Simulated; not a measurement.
# How long does HSE06 take for Mo25Te47?

The system is a supercell of composition Mo25Te47 with a charge of −2 per cell. A run at the HSE06 level (72 atoms, 1×1×1 shifted k mesh) took 2.1 min, on one NVIDIA H100 GPU and 4 threads of an AMD EPYC 7R13 (Zen 3), building on an earlier run.

Cell: 72 atoms, edges of 12.031, 12.031 and 13.773 Å, angles of 90°, 90° and 120°, 23.98 Å³ per atom. Single points with forces, computed with an electronic-structure code. Settings: no spin polarisation. Each one ran with one NVIDIA H100 GPU and 4 threads of an AMD EPYC 7R13 (Zen 3).

| Method | Basis | k mesh | Gap (eV) | Largest force (eV/Å) | Wall time | Notes |
| --- | --- | --- | --- | --- | --- | --- |
| PBE | PAW (an earlier set), 420 eV | 2×2×2 shifted | none | 0.467 | 32 s | started from an earlier run; also populations and analysis of states |
| r²SCAN | PAW (an earlier set), 500 eV | 2×2×2 shifted | 0.02 | 0.607 | 40 s |  |
| HSE06 | PAW (an earlier set), 420 eV | 1×1×1 shifted | – | 0.983 | 2.1 min | started from an earlier run; also populations and analysis of states |

No ratio to PBE is drawn for r²SCAN or HSE06, since the runs differ in settings. At one k point in this cell, the results of HSE06 may be off.

Times are wall-clock times, each measured once on a shared host, where other jobs can slow it. Other jobs may have used the GPU too. The times of the program are those of a development build of December 2026. Gaps lie between the cell's highest filled and lowest empty level on the k mesh. Results belong to these settings; their convergence is not shown here.
